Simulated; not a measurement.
# Al12P11F3: results and run times by method

Al12P11F3 has 26 atoms, and is taken here as neutral and with spin multiplicity 3, which need not be its ground state. A run at the PBE0-D4/def2-SVP level (456 basis functions) needed 17 s, on one NVIDIA H100 GPU and 2 threads of an AMD EPYC 7R13 (Zen 3).

Neighbour distances: Al–P 2.18 to 2.84 Å, Al–Al 2.73 to 3.01 Å, Al–F 1.67 to 1.95 Å. Single points, run with an electronic-structure code. Settings: def2-SVP (456 functions); unrestricted; no search from other starts; density fitting. Hardware for each run: one NVIDIA H100 GPU and 2 threads of an AMD EPYC 7R13 (Zen 3).

| Method | Energy (hartree) | Wall time | Notes |
| --- | --- | --- | --- |
| PBE-D4 | −6958.72740 | 14 s | started from an earlier run |
| PBE0-D4 | −6959.29846 | 17 s |  |

No cost ratio is given, since the runs differ in settings.

The PBE0-D4 run was launched with `dft run in.yaml --threads 2 --pin off --events-out ev --progress --plain --max-ram 32768MiB --backend cuda --devices 0, --max-vram 18GiB`.

Times are wall-clock times, each measured once on a host shared with other jobs, which makes it rough. Other jobs may have used the GPU too. The times of the program are those of a development build of December 2026. Results belong to these settings; their convergence is not shown here.
